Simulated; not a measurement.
# The cost of calculations on C2H3BS

C2H3BS has 7 atoms, and is taken here as neutral and with spin multiplicity 1. A run at the CCSD(T)/def2-TZVPP level (177 basis functions) needed 31 s, on 2 threads of an Arm Neoverse V2. Every run below took under a minute.

Neighbour distances: C–S 1.58 to 1.61 Å, B–C 1.42 Å, C–H 1.10 Å, B–H 1.20 Å. Single points, computed with an electronic-structure code. Settings: def2-TZVPP (177 functions). Hardware for each run: 2 threads of an Arm Neoverse V2.

| Method | Energy (hartree) | Correlation energy (hartree) | HOMO–LUMO gap (eV) | Wall time | Notes |
| --- | --- | --- | --- | --- | --- |
| PBE-D4 | −500.58883 | – | – | 1.6 s |  |
| r²SCAN-D4 | −500.80178 | – | – | 3.0 s |  |
| B3LYP-D4 | −500.91987 | – | – | 1.9 s |  |
| PBE0-D4 | −500.61145 | – | 3.45 | 2.0 s |  |
| ωB97M-V | −500.80296 | – | – | 6.5 s |  |
| CCSD(T) | −500.16307 | −0.66403 | – | 31 s | 8 frozen orbitals |

On like hardware and at like settings, r²SCAN-D4 took about 1.9 times as long as PBE-D4, ωB97M-V about 4.2 times and CCSD(T) about 20 times. The T1 diagnostic reaches 0.060, so coupled cluster is less dependable here than usual.

The CCSD(T) run was launched with `dft run in.yaml --threads 2 --pin off --events-out ev --progress --plain --max-ram 4352MiB`.

Times are wall-clock times, each measured once on a host shared with other jobs, which makes it rough. The times of the program are those of a development build of December 2026. Unless noted, its times include a search for a lower state from other starts. Results belong to these settings; their convergence is not shown here.
